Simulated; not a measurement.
SrSi71N95 at 3 levels of theory: results, times and hardware

The system is a supercell of composition SrSi71N95 with a charge of +1 per cell. A run at the HSE06 level (167 atoms, 1×1×1 k mesh) needed 6.9 min, on 8 threads of an Arm Neoverse V1, building on an earlier run. Every run below took under ten minutes.

Cell: 167 atoms, edges of 13.273, 13.273 and 11.705 Å, angles of 90°, 90° and 120°, 10.69 Å³ per atom. Single points with forces, run with an electronic-structure code. Settings: a 1×1×1 k mesh; no spin polarisation. Hardware for each run: 8 threads of an Arm Neoverse V1.

Method  Basis                         Gap (eV)  Largest force (eV/Å)  Wall time  Notes
PBE     PAW (an earlier set), 420 eV  2.18      0.018                 12 s       started from an earlier run
r²SCAN  PAW (an earlier set), 500 eV  2.52      0.421                 41 s
HSE06   PAW (an earlier set), 420 eV  3.43      0.417                 6.9 min    started from an earlier run; also populations and analysis of states

No ratio to PBE is drawn for r²SCAN or HSE06, since the runs differ in settings. The gap is 1.25 eV wider with HSE06 than with PBE.

The HSE06 run was launched with:
    dft run input.yaml --threads 8 --pin off --max-ram 19783MiB --backend cpu --events-out ev --progress --plain --runs-dir out

Times are wall-clock times, each measured once on a shared host, where other jobs can slow it. The times of the program are those of a development build of December 2026. Gaps lie between the cell's highest filled and lowest empty level on the k mesh. The results hold for the settings shown, and need not be converged.
